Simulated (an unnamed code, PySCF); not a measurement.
# How long does TPSSh take for C2H8BN?

C2H8BN (SMILES BNCC) has 12 atoms, and is taken here as neutral and with spin multiplicity 1. A run at the TPSSh/6-311+G** level (136 basis functions) needed 72 s in PySCF, on 1 thread of an Arm Neoverse V1.

Neighbour distances include: C–N 1.45 Å, B–N 1.38 Å, C–C 1.52 Å, N–H 1.01 Å. Single points, computed with PySCF 2.14.0. Hardware for each run: 1 thread of an Arm Neoverse V1.

| Method | Basis | Energy (hartree) | HOMO–LUMO gap (eV) | Dipole (D) | Wall time |
| --- | --- | --- | --- | --- | --- |
| PBE | aug-pc-1 (164 functions) | −160.40384 | 5.83 | 2.21 | 40 s |
| TPSSh | 6-311+G** (136 functions) | −160.72018 | 6.89 | 2.15 | 72 s |

No cost ratio is given, since the runs differ in settings.

Another geometry was used too. Neighbour distances include: C–N 1.45 Å, C–C 1.53 Å, B–N 1.38 Å, N–H 1.01 Å. Single point, run with the unnamed code. Settings: def2-SVP (96 functions); no search from other starts. r²SCAN-D4 result: energy −160.43160 hartree.

The TPSSh/6-311+G** run was launched with `OMP_NUM_THREADS=1 python input.py`.

Each time is the wall time of a single run on a host shared with other jobs, which makes it rough. The unnamed code was a development build of December 2026. Results belong to these settings; their convergence is not shown here.
